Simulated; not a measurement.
# What PBE and CCSD(T) cost for BH2OCl

BH2OCl has 5 atoms, and is taken here as neutral and with spin multiplicity 1. A run at the CCSD(T)/def2-TZVPP level (132 basis functions) finished in 3.4 s, on 2 threads of an Intel Xeon 6975P-C (Granite Rapids). Every run below took under ten seconds.

Neighbour distances: B–Cl 1.68 Å, B–O 1.20 Å, H–H 0.75 Å. No bond of normal length joins BOCl and H2, which come within 2.98 Å. Single points, run with an electronic-structure code. Each run used 2 threads of an Intel Xeon 6975P-C (Granite Rapids).

| Method | Basis | Energy (hartree) | Correlation energy (hartree) | HOMO–LUMO gap (eV) | Wall time | Notes |
| --- | --- | --- | --- | --- | --- | --- |
| BLYP-D4 | def2-TZVPP (132 functions) | −561.56932 | – | – | 0.50 s |  |
| PBE-D4 | def2-TZVPP (132 functions) | −561.27479 | – | – | 0.55 s |  |
| B97M-V | def2-TZVPP (132 functions) | −561.45132 | – | – | 1.6 s |  |
| r²SCAN-D4 | def2-TZVPP (132 functions) | −561.49693 | – | – | 0.90 s |  |
| HF | STO-3G (21 functions) | −553.98200 | – | – | 0.05 s |  |
| B3LYP-D4 | def2-TZVPP (132 functions) | −561.61058 | – | – | 0.65 s |  |
| PBE0-D4 | def2-TZVPP (132 functions) | −561.31076 | – | 9.90 | 0.60 s |  |
| ωB97M-V | def2-TZVPP (132 functions) | −561.52283 | – | – | 1.6 s |  |
| PBE-QIDH | def2-TZVPP (132 functions) | −561.21227 | – | – | 0.95 s | 7 frozen orbitals |
| MP2 | def2-QZVPP (244 functions) | −560.91822 | −0.58609 | – | 2.6 s | 7 frozen orbitals |
| RPA@PBE | def2-TZVPP (132 functions) | −561.14748 | −0.86719 | – | 1.0 s | 7 frozen orbitals |
| CCSD(T) | def2-TZVPP (132 functions) | −560.89921 | −0.58507 | – | 3.4 s | 7 frozen orbitals |

On like hardware and at like settings, ωB97M-V/def2-TZVPP took about as long as B97M-V/def2-TZVPP, RPA@PBE/def2-TZVPP about 0.61 times as long and CCSD(T)/def2-TZVPP about 2.0 times as long. A ratio under one can come from fewer iterations or a quieter host. No ratio to B97M-V/def2-TZVPP is drawn for the other higher levels, because of different settings or a very short run.

The CCSD(T)/def2-TZVPP run was launched with `dft run in.yaml --threads 2 --pin off --events-out ev --progress --plain --max-ram 4352MiB`.

Each time is the wall time of a single run on a shared host, where other jobs can slow it. The times of the program are those of a development build of December 2026. Unless noted, its times include a search for a lower state from other starts. Results belong to these settings; their convergence is not shown here.
